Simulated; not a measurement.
# How long does r²SCAN take for SnSiBrCl2?

SnSiBrCl2 has 5 atoms, and is taken here with a charge of +1 and with spin multiplicity 1. A run at the r²SCAN-D4/def2-SVP level (112 basis functions) needed 2.2 s, on 2 threads of an Intel Xeon Platinum 8259CL (Cascade Lake).

Neighbour distances: Sn–Cl 2.33 to 2.96 Å, Si–Br 2.20 Å, Si–Cl 2.10 Å. Single points, run with an electronic-structure code. Each one ran with 2 threads of an Intel Xeon Platinum 8259CL (Cascade Lake).

| Method | Basis | Energy (hartree) | HOMO–LUMO gap (eV) | Wall time | Notes |
| --- | --- | --- | --- | --- | --- |
| r²SCAN-D4 | def2-SVP (112 functions) | −3997.49481 | 2.28 | 2.2 s | no search from other starts; core potential |
| HF | STO-3G (72 functions) | −9702.67969 | – | 1.2 s |  |

No cost ratio is given, since the runs differ in settings.

The r²SCAN-D4/def2-SVP run was launched with `dft run input.yaml --threads 2 --pin off --max-ram 4350MiB --events-out events.jsonl --progress --plain --runs-dir runs`.

Each time is the wall time of a single run on a shared host, where other jobs can slow it. The times of the program are those of a development build of December 2026. Unless noted, its times include a search for a lower state from other starts. The results hold for the settings shown, and need not be converged.
